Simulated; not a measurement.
GeSiH3F3 at 3 levels of theory: results, times and hardware

GeSiH3F3 (SMILES [F][GeH2][SiH](F)F) has 8 atoms, and is taken here as neutral and with spin multiplicity 1. A run at the CCSD(T)/def2-SVP level (107 basis functions) needed 14 s, on 2 threads of an Arm Neoverse V2.

Neighbour distances include: Ge–Si 2.38 Å, Ge–F 1.75 Å, Si–F 1.62 Å, Ge–H 1.54 Å. Single points, computed with an electronic-structure code. Each run used 2 threads of an Arm Neoverse V2.

Method   Basis                       Energy (hartree)  Correlation energy (hartree)  Wall time  Notes
MP2      def2-TZVPP (225 functions)  −2665.80158       −1.11997                      5.7 s      17 frozen orbitals
CCSD(T)  def2-SVP (107 functions)    −2664.82622       −0.91375                      14 s       17 frozen orbitals

No ratio is drawn from the two times, since the runs differ in settings.

Another geometry was used too. Neighbour distances include: Ge–Si 2.34 Å, Ge–F 1.75 Å, Si–F 1.59 Å, Ge–H 1.51 Å. Single point, computed with an electronic-structure code. Settings: def2-SVP (107 functions); no search from other starts. r²SCAN-D4 took 1.7 s on 2 threads of an Arm Neoverse V2. Result: energy −2667.21994 hartree, HOMO–LUMO gap 6.04 eV.

The CCSD(T)/def2-SVP run was launched with:
    dft run input.yaml --threads 2 --pin off --max-ram 5220MiB --events-out events.jsonl --progress --plain --runs-dir runs

Each time is the wall time of a single run on a shared host, where other jobs can slow it. The program was a development build of December 2026, and later builds may differ in speed. Unless noted, its times include a search for a lower state from other starts. Results belong to these settings; their convergence is not shown here.
